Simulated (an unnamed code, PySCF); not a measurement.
# How long does CCSD(T) take for Si4H9OF?

Si4H9OF (SMILES F[SiH2]O[SiH]([SiH3])[SiH3]) has 15 atoms, and is taken here as neutral and with spin multiplicity 1. A run at the CCSD(T)/def2-SVP level (145 basis functions) finished in 20 s in the unnamed code, on 4 threads of an Arm Neoverse V1.

Neighbour distances: Si–Si 2.36 Å, Si–F 1.64 Å, Si–O 1.66 to 1.70 Å, Si–H 1.49 to 1.51 Å. Single points, computed with the unnamed code. Each one ran with 4 threads of an Arm Neoverse V1.

| Method | Basis | Energy (hartree) | Correlation energy (hartree) | Wall time | Notes |
| --- | --- | --- | --- | --- | --- |
| MP2 | def2-TZVPP (356 functions) | −1336.53096 | −0.98251 | 10 s | 22 frozen orbitals |
| CCSD(T) | def2-SVP (145 functions) | −1335.76626 | −0.86495 | 20 s | 22 frozen orbitals |

No cost ratio is given, since the runs differ in settings.

Another geometry was used too. Neighbour distances: Si–Si 2.32 Å, Si–F 1.61 Å, Si–O 1.60 to 1.65 Å, Si–H 1.45 to 1.48 Å. NMR calculation with field gradients, computed with PySCF 2.14.0 (with in-house routines). Settings: pcSseg-1 (175 functions); density fitting; PBE0. Result: mean H shielding 27.52 ppm, HOMO–LUMO gap 7.03 eV.

Neighbour distances: Si–Si 2.32 Å, Si–F 1.61 Å, Si–O 1.60 to 1.65 Å, Si–H 1.45 to 1.48 Å. Single point, run with the unnamed code. Settings: def2-SVP (145 functions); no search from other starts. r²SCAN-D4 took 2.1 s on 4 threads of an Arm Neoverse V1. Result: energy −1337.87584 hartree.

The CCSD(T)/def2-SVP run was launched with `dft run input.yaml --threads 4 --pin off --max-ram 7830MiB --events-out events.jsonl --progress --plain --runs-dir runs`.

Each time is the wall time of a single run on a shared host, where other jobs can slow it. The times of the unnamed code are those of a development build of December 2026. Unless noted, its times include a search for a lower state from other starts. The results hold for the settings shown, and need not be converged.
